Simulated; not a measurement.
# C3H6BBr at 11 levels of theory: results, times and hardware

C3H6BBr (SMILES CC1CB1Br) has 11 atoms, and is taken here as neutral and with spin multiplicity 1. A run at the CCSD(T)/def2-TZVPP level (256 basis functions) needed 6.8 min, on 4 threads of an Arm Neoverse N1.

Neighbour distances: B–Br 1.87 Å, C–C 1.51 to 1.56 Å, B–C 1.51 to 1.52 Å, C–H 1.09 Å. Single points, run with an electronic-structure code. Each one ran with 4 threads of an Arm Neoverse N1.

| Method | Basis | Energy (hartree) | Correlation energy (hartree) | HOMO–LUMO gap (eV) | Dipole (D) | Wall time | Notes |
| --- | --- | --- | --- | --- | --- | --- | --- |
| LDA | def2-TZVPP (256 functions) | −2712.02049 | – | 3.37 | – | 2.3 s |  |
| revPBE-D4 | def2-TZVPP (256 functions) | −2716.73698 | – | 3.56 | – | 3.8 s |  |
| B97M-V | def2-TZVPP (256 functions) | −2716.53255 | – | 4.21 | – | 19 s |  |
| r²SCAN-D4 | def2-TZVPP (256 functions) | −2716.87122 | – | 4.07 | 1.05 | 9.5 s | also forces |
| HSE06-D4 | def2-TZVPP (256 functions) | −2716.49874 | – | 4.93 | – | 6.5 s |  |
| LC-ωPBE | def2-TZVPP (256 functions) | −2716.52236 | – | 10.71 | – | 5.5 s |  |
| PBE0-D4 | def2-TZVPP (256 functions) | −2716.50405 | – | 5.71 | – | 6.0 s |  |
| PBE-QIDH | def2-TZVPP (256 functions) | −2716.16563 | – | – | – | 12 s | 13 frozen orbitals |
| MP2 | def2-QZVPP (497 functions) | −2715.52502 | −1.23521 | – | – | 49 s | 13 frozen orbitals |
| RPA@PBE | def2-TZVPP (256 functions) | −2715.60293 | −1.41939 | – | – | 11 s | 13 frozen orbitals |
| CCSD(T) | def2-TZVPP (256 functions) | −2715.18955 | −0.95523 | – | – | 6.8 min | 13 frozen orbitals |

At the same numerical settings on the same kind of machine, PBE-QIDH/def2-TZVPP took about 5.3 times as long as LDA/def2-TZVPP, RPA@PBE/def2-TZVPP about 4.7 times and CCSD(T)/def2-TZVPP about 180 times. No ratio to LDA/def2-TZVPP is drawn for r²SCAN-D4/def2-TZVPP or MP2/def2-QZVPP, since the runs differ in settings.

The CCSD(T)/def2-TZVPP run was launched with `dft run in.yaml --threads 4 --pin off --events-out ev --progress --plain --max-ram 10444MiB`.

Times are wall-clock times, each measured once on a host shared with other jobs, which makes it rough. The times of the program are those of a development build of December 2026. Unless noted, its times include a search for a lower state from other starts. Results belong to these settings; their convergence is not shown here.
